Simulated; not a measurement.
Ga3Al4 at 9 levels of theory: results, times and hardware

Ga3Al4 has 7 atoms, and is taken here with a charge of +1 and with spin multiplicity 1. A run at the CCSD(T)/def2-SVP level (168 basis functions) needed 66 s, on 4 threads of an Arm Neoverse V1, building on an earlier run. Every run below took under five minutes.

Neighbour distances: Ga–Al 2.53 to 2.76 Å, Al–Al 2.55 to 2.62 Å. Single points, run with an electronic-structure code. Settings: no search from other starts. Each run used 4 threads of an Arm Neoverse V1.

Method        Basis                      Energy (hartree)  Correlation energy (hartree)  HOMO–LUMO gap (eV)  Wall time  Notes
PBE-D4        def2-TZVP (292 functions)  −6742.74134       –                             0.73                8.5 s      started from an earlier run; also forces
B97M-V        def2-TZVP (292 functions)  −6742.75432       –                             0.85                28 s       started from an earlier run
r²SCAN-D4     def2-TZVP (292 functions)  −6743.96034       –                             0.83                17 s       started from an earlier run
HF            STO-3G (90 functions)      −6658.30093       –                             6.01                11 s
CAM-B3LYP-D4  def2-TZVP (292 functions)  −6744.41779       –                             3.47                22 s       started from an earlier run
PBE0-D4       def2-TZVP (292 functions)  −6742.90690       –                             1.81                26 s       started from an earlier run
PBE-QIDH      def2-TZVP (292 functions)  −6741.49327       –                             –                   25 s       47 frozen orbitals; started from an earlier run
MP2           def2-TZVP (292 functions)  −6738.11097       −0.95037                      –                   26 s       47 frozen orbitals; started from an earlier run
CCSD(T)       def2-SVP (168 functions)   −6736.99444       −0.92432                      –                   66 s       47 frozen orbitals; started from an earlier run

No ratio to PBE-D4/def2-TZVP is drawn for the higher levels, since the runs differ in settings.

The CCSD(T)/def2-SVP run was launched with:
    dft run in.yaml --threads 4 --pin off --events-out ev --progress --plain --max-ram 4787MiB

Each time is the wall time of a single run on a shared host, where other jobs can slow it. The times of the program are those of a development build of December 2026. Results belong to these settings; their convergence is not shown here.
